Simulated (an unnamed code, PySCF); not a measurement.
# C6H8N2: results and run times by method

C6H8N2 (SMILES NNc1ccccc1) has 16 atoms, and is taken here as neutral and with spin multiplicity 1. A run at the CCSD(T)/def2-TZVPP level (360 basis functions) needed 13 s in the unnamed code, on one NVIDIA H100 GPU and 2 threads of an AMD EPYC 7R13 (Zen 3).

Neighbour distances include: N–N 1.39 Å, C–N 1.38 Å, C–C 1.38 to 1.40 Å, N–H 1.01 to 1.02 Å. Single points, computed with the unnamed code. Settings: def2-TZVPP (360 functions).

| Method | Energy (hartree) | Correlation energy (hartree) | HOMO–LUMO gap (eV) | Dipole (D) | Wall time | Hardware | Notes |
| --- | --- | --- | --- | --- | --- | --- | --- |
| LDA | −340.02484 | – | 3.81 | – | 2.7 s | 4 threads, Arm Neoverse V1 |  |
| revPBE-D4 | −343.00803 | – | 3.89 | – | 4.6 s | 4 threads, Arm Neoverse V1 |  |
| B97M-V | −343.05050 | – | 4.29 | – | 19 s | 4 threads, Arm Neoverse V1 |  |
| r²SCAN-D4 | −342.86152 | – | 4.21 | 0.64 | 11 s | 4 threads, Arm Neoverse V1 | also forces |
| HSE06-D4 | −342.64325 | – | 5.01 | – | 7.5 s | 4 threads, Arm Neoverse V1 |  |
| PBE0-D4 | −342.66299 | – | 5.77 | – | 7.5 s | 4 threads, Arm Neoverse V1 |  |
| r²SCANh-D4 | −342.84466 | – | 4.92 | – | 12 s | 4 threads, Arm Neoverse V1 |  |
| B2PLYP | −342.75995 | – | – | – | 16 s | 4 threads, Arm Neoverse V1 | 8 frozen orbitals |
| MP2 | −342.22148 | −1.36676 | – | – | 13 s | 4 threads, Arm Neoverse V1 | 8 frozen orbitals |
| RPA@PBE | −342.93975 | −2.15697 | – | – | 15 s | 4 threads, Arm Neoverse V1 | 8 frozen orbitals |
| CCSD(T) | −342.32184 | −1.46712 | – | – | 13 s | 1 × NVIDIA H100 + 2 threads, AMD EPYC 7R13 (Zen 3) | 8 frozen orbitals |

At the same numerical settings on the same kind of machine, B2PLYP took about 5.8 times as long as LDA, MP2 about 4.7 times and RPA@PBE about 5.6 times. No ratio to LDA is drawn for r²SCAN-D4 or CCSD(T), since the runs differ in hardware or settings. MP2 gives 93 % of the correlation energy of CCSD(T).

Another geometry was used too. Neighbour distances include: N–N 1.38 Å, C–N 1.38 Å, C–C 1.39 to 1.41 Å, N–H 1.01 to 1.02 Å. NMR calculations, computed with PySCF 2.14.0 (with in-house routines). Settings: pcSseg-1 (176 functions); density fitting. Hardware for each run: 1 thread of an Arm Neoverse V1.

| Method | Mean C shielding (ppm) | Mean H shielding (ppm) | HOMO–LUMO gap (eV) |
| --- | --- | --- | --- |
| PBE | 54.6 | 25.86 | 3.82 |
| PBE0 | 56.2 | 25.84 | 5.72 |

The CCSD(T)/def2-TZVPP run was launched with `dft run in.yaml --threads 2 --pin off --events-out ev --progress --plain --max-ram 32768MiB --backend cuda --devices 0, --max-vram 18GiB`.

Times are wall-clock times, each measured once on a host shared with other jobs, which makes it rough. Other jobs may have used the GPU too. The unnamed code was a development build of December 2026, and later builds may differ in speed. Unless noted, its times include a search for a lower state from other starts. Results belong to these settings; their convergence is not shown here.
